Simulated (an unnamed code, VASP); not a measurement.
# Timings for Y3PbC: PBE and r²SCAN

The system is a crystal of composition Y3PbC. A run at the r²SCAN level (5 atoms, 5×5×5 k mesh) took 1.9 min in VASP, with 1 MPI rank on an Intel Xeon 6975P-C (Granite Rapids).

Starting cell: 5 atoms, space group Pm-3m, edges of 4.910 Å, angles of 90°, 23.67 Å³ per atom. Relaxation of cell and atoms, run with the unnamed code. Settings: plane waves to 420 eV with PAW; an 8×8×8 k mesh; no spin polarisation; PBE. Result: relaxed volume 23.79 Å³/atom, no gap.

Cell: 5 atoms, space group Pm-3m, edges of 4.910 Å, angles of 90°, 23.67 Å³ per atom. Single point, run with VASP 6.6.1. Settings: plane waves to 520 eV with PAW (C, Pb_d, Y_sv); a 5×5×5 k mesh; no spin polarisation. r²SCAN took 1.9 min with 1 MPI rank on an Intel Xeon 6975P-C (Granite Rapids). Result: no gap, pressure 0.0 GPa.

The time of r²SCAN includes a first step with PBE, which took 24 s.

Each step of the r²SCAN run was launched with `mpirun -np 1 vasp_std > vasp.out`.

Each time is the wall time of a single run on a shared host, where other jobs can slow it. The unnamed code was a development build of December 2026. Results belong to these settings; their convergence is not shown here.
